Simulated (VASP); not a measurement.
# What LDA and r²SCAN cost for AcBr3

The system is a crystal of composition AcBr3. A run at the r²SCAN level (4 atoms, 6×6×6 k mesh) took 12 min in VASP, with 1 MPI rank on an Intel Xeon.

Cell: 4 atoms, space group Pm-3m, edges of 6.071 Å, angles of 90°, 55.93 Å³ per atom. Single points, computed with VASP 6.6.1. Settings: a 6×6×6 k mesh; no spin polarisation.

| Method | Basis | Gap (eV) | Pressure (GPa) | Wall time | Hardware |
| --- | --- | --- | --- | --- | --- |
| LDA | PAW (Ac, Br), 500 eV | 3.93 | −1.6 | 72 s | 1 MPI rank, Intel Xeon (Emerald Rapids) |
| PBEsol | PAW (Ac, Br), 500 eV | 4.04 | −0.9 | 82 s | 1 MPI rank, Intel Xeon (Emerald Rapids) |
| r²SCAN | PAW (Ac, Br), 800 eV | 4.69 | −0.2 | 12 min | 1 MPI rank, Intel Xeon |

No ratio to LDA is drawn for r²SCAN, since the runs differ in hardware and settings. The time of r²SCAN includes a first step with PBE, which took 3.2 min.

Each step of the r²SCAN run was launched with `mpirun -np 1 vasp_std > vasp.out`.

Each time is the wall time of a single run on a shared host, where other jobs can slow it. Gaps are read on the k mesh, which can miss the band edges. The results hold for the settings shown, and need not be converged.
